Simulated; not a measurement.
How long does CCSD(T) take for CH4BeSeSi?

CH4BeSeSi has 8 atoms, and is taken here as neutral and with spin multiplicity 1. A run at the CCSD(T)/def2-TZVP level (159 basis functions) finished in 46 s, on 2 threads of an Arm Neoverse V1.

Neighbour distances include: Si–Se 2.15 Å, Be–Se 2.35 Å, Si–C 1.85 Å, Be–Si 2.48 Å. Single points, computed with an electronic-structure code. Each one ran with 2 threads of an Arm Neoverse V1.

Method     Basis                    Energy (hartree)  Wall time  Notes
r²SCAN-D4  def2-SVP (93 functions)  −2745.82124       1.9 s      no search from other starts
HF         STO-3G (41 functions)    −2713.35354       0.20 s

No cost ratio is given, since the runs differ in settings.

Another geometry was used too. Neighbour distances include: Si–Se 2.15 Å, Be–Se 2.30 Å, Si–C 1.78 Å, Be–Si 2.39 Å. Single point, run with an electronic-structure code. Settings: def2-TZVP (159 functions). CCSD(T) (15 frozen orbitals) took 46 s on 2 threads of an Arm Neoverse V1. Result: energy −2744.33494 hartree, correlation energy −0.68424 hartree.

The CCSD(T)/def2-TZVP run was launched with:
    dft run input.yaml --threads 2 --pin off --max-ram 4350MiB --events-out events.jsonl --progress --plain --runs-dir runs

Each time is the wall time of a single run on a host shared with other jobs, which makes it rough. The times of the program are those of a development build of December 2026. Unless noted, its times include a search for a lower state from other starts. Results belong to these settings; their convergence is not shown here.
